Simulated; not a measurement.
# How long does PBE0 take for HfH2OF4?

HfH2OF4 has 8 atoms, and is taken here as neutral and with spin multiplicity 1. A geometry optimisation at the PBE0/def2-SVP level (112 basis functions) finished in 55 s, on 2 threads of an Intel Xeon Platinum 8259CL (Cascade Lake).

Neighbour distances at the start: Hf–F 1.90 to 1.96 Å, O–H 0.96 to 0.98 Å. No bond of normal length joins HfF4 and H2O, which come within 2.12 Å. Geometry optimisation, computed with an electronic-structure code. Settings: def2-SVP (112 functions); core potential. PBE0 took 55 s on 2 threads of an Intel Xeon Platinum 8259CL (Cascade Lake). Result: energy −523.34369 hartree, dipole 5.31 D.

Neighbour distances at the start: Hf–F 1.91 to 1.96 Å, O–H 0.98 to 0.99 Å. No bond of normal length joins HfF4 and H2O, which come within 2.12 Å. Geometry optimisation, run with an electronic-structure code. Settings: def2-SVP (112 functions); core potential. PBE-D4 took 26 s on 2 threads of an Arm Neoverse V2. Result: energy −523.39164 hartree, dipole 4.96 D.

The PBE0 run was launched with `dft run input.yaml --threads 2 --pin off --max-ram 3072MiB --backend cpu --events-out ev --progress --plain --runs-dir out`.

Each time is the wall time of a single run on a shared host, where other jobs can slow it. The times of the program are those of a development build of December 2026. Unless noted, its times include a search for a lower state from other starts. Results belong to these settings; their convergence is not shown here.
